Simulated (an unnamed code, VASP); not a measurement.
# The cost of calculations on CaPbO3

The system is a crystal of composition CaPbO3. A relaxation of cell and atoms at the r²SCAN+rVV10 level (5 atoms, 8×8×8 k mesh) needed 4.3 min in the unnamed code, on 2 threads of an Arm Neoverse V1.

Starting cell: 5 atoms, space group R3m, edges of 7.382 Å, angles of 27.8°, 15.42 Å³ per atom. Relaxation of cell and atoms, run with the unnamed code. Further output: fields on a grid. Settings: plane waves to 500 eV with PAW; an 8×8×8 k mesh; no spin polarisation. r²SCAN+rVV10 took 4.3 min on 2 threads of an Arm Neoverse V1. Result: relaxed volume 14.38 Å³/atom, no gap.

The cell is the same as at the start above. Single point with forces and stress, run with VASP 6.6.1. Settings: plane waves to 600 eV with PAW (Ca_sv, O, Pb_d); an 8×8×8 k mesh; no spin polarisation; PBEsol. Result: no gap, pressure 0.4 GPa, largest force 0.052 eV/Å.

The r²SCAN+rVV10 run was launched with `dft run input.yaml --threads 2 --pin off --max-ram 2211MiB --backend cpu --events-out ev --progress --plain --runs-dir out`.

Each time is the wall time of a single run on a host shared with other jobs, which makes it rough. The unnamed code was a development build of December 2026, and later builds may differ in speed. Results belong to these settings; their convergence is not shown here.
